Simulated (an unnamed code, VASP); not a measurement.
# How long does r²SCAN take for Mg7ZnO8?

The system is a periodic cell of composition Mg7ZnO8. A run at the r²SCAN level (64 atoms, 1×1×1 shifted k mesh) finished in 24 min in VASP, with 1 MPI rank on an Intel Xeon Platinum 8559C (Emerald Rapids).

Cell: 64 atoms, space group Cm, edges of 8.442 Å, angles of 90°, 9.40 Å³ per atom. Single points with forces and stress, computed with VASP 6.6.1. Settings: plane waves to 520 eV with PAW (Mg, O, Zn); a 1×1×1 shifted k mesh; no spin polarisation; symmetry off. Each run used 1 MPI rank on an Intel Xeon Platinum 8559C (Emerald Rapids).
- PBEsol: 11 min; gap 4.75 eV, pressure −0.3 GPa, largest force 0.060 eV/Å
- r²SCAN: 24 min; gap 5.58 eV, pressure −1.8 GPa, largest force 0.126 eV/Å

On like hardware and at like settings, r²SCAN took about 2.2 times as long as PBEsol. The gap is 0.83 eV wider with r²SCAN than with PBEsol. The time of r²SCAN includes a first step with PBE, which took 9.2 min.

The cell is the same as above. Single point with forces, populations and analysis of states, computed with the unnamed code. Settings: plane waves to 500 eV with PAW; a 1×1×1 shifted k mesh; no spin polarisation; symmetry off. r²SCAN result: gap 5.61 eV, largest force 0.045 eV/Å.

Each step of the r²SCAN (VASP) run was launched with `mpirun -np 1 vasp_std > vasp.out`.

Each time is the wall time of a single run on a shared host, where other jobs can slow it. The unnamed code was a development build of December 2026. Gaps are read on the k mesh, which can miss the band edges. The 1×1×1 mesh is coarse, and a denser one would cost more. The results hold for the settings shown, and need not be converged.
